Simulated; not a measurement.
What PBE and r²SCAN cost for NaTaS2

The system is a crystal of composition NaTaS2. A run at the r²SCAN level (8 atoms, 6×6×2 k mesh) took 6.3 s, on 1 thread of an Intel Xeon 6975P-C (Granite Rapids).

Starting cell: 8 atoms, space group P6_3/mmc, edges of 3.242, 3.242 and 16.941 Å, angles of 90°, 90° and 120°, 19.27 Å³ per atom. Relaxation of cell and atoms, run with an electronic-structure code. Settings: plane waves to 420 eV with PAW; a 6×6×1 k mesh; no spin polarisation. PBE took 7.7 s on 1 thread of an AMD EPYC 9R45 (Zen 5). Result: relaxed volume 22.74 Å³/atom, no gap.

Another cell: 8 atoms, space group P6_3/mmc, edges of 3.351, 3.351 and 14.455 Å, angles of 90°, 90° and 60°, 17.57 Å³ per atom. Single point with forces and stress, run with an electronic-structure code. Settings: plane waves to 500 eV with PAW; a 6×6×2 k mesh; no spin polarisation. r²SCAN took 6.3 s on 1 thread of an Intel Xeon 6975P-C (Granite Rapids). Result: gap 0.77 eV, pressure 1.4 GPa, largest force 0.187 eV/Å.

The r²SCAN run was launched with:
    dft run input.yaml --threads 1 --pin off --max-ram 2560MiB --backend cpu --events-out ev --progress --plain --runs-dir out

Times are wall-clock times, each measured once on a shared host, where other jobs can slow it. The times of the program are those of a development build of December 2026. Gaps are read on the k mesh, which can miss the band edges. The results hold for the settings shown, and need not be converged.
